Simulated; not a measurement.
How long does MP2 take for C10H19GeN?

C10H19GeN has 31 atoms, and is taken here as neutral and with spin multiplicity 1. A run at the MP2/def2-SVP level (281 basis functions) finished in 13 s, on 4 threads of an Intel Xeon at 2.6 GHz, building on an earlier run. Every run below took under a minute.

Neighbour distances include: Ge–N 1.86 Å, Ge–C 1.96 to 1.97 Å, C–N 1.47 Å, C–C 1.35 to 1.54 Å. Single points, computed with an electronic-structure code. Settings: no search from other starts; started from an earlier run. Hardware for each run: 4 threads of an Intel Xeon at 2.6 GHz.

Method     Basis                      Energy (hartree)  Correlation energy (hartree)  HOMO–LUMO gap (eV)  Dipole (D)  Wall time  Notes
PBE-D4     def2-TZVP (503 functions)  −2523.46065       –                             3.40                –           10 s
revPBE-D4  def2-TZVP (503 functions)  −2524.15171       –                             3.43                –           10 s
r²SCAN-D4  def2-TZVP (503 functions)  −2524.08464       –                             3.82                0.72        20 s       also forces
BHLYP-D4   def2-TZVP (503 functions)  −2524.08683       –                             7.98                –           25 s
PBE0-D4    def2-TZVP (503 functions)  −2523.57191       –                             5.66                –           24 s
MP2        def2-SVP (281 functions)   −2520.69444       −1.78537                      –                   –           13 s       20 frozen orbitals

No ratio to PBE-D4/def2-TZVP is drawn for the higher levels, because of different settings or a start from an earlier run.

The MP2/def2-SVP run was launched with:
    dft run in.yaml --threads 4 --pin off --events-out ev --progress --plain --max-ram 6963MiB

Each time is the wall time of a single run on a shared host, where other jobs can slow it. The times of the program are those of a development build of December 2026. Results belong to these settings; their convergence is not shown here.
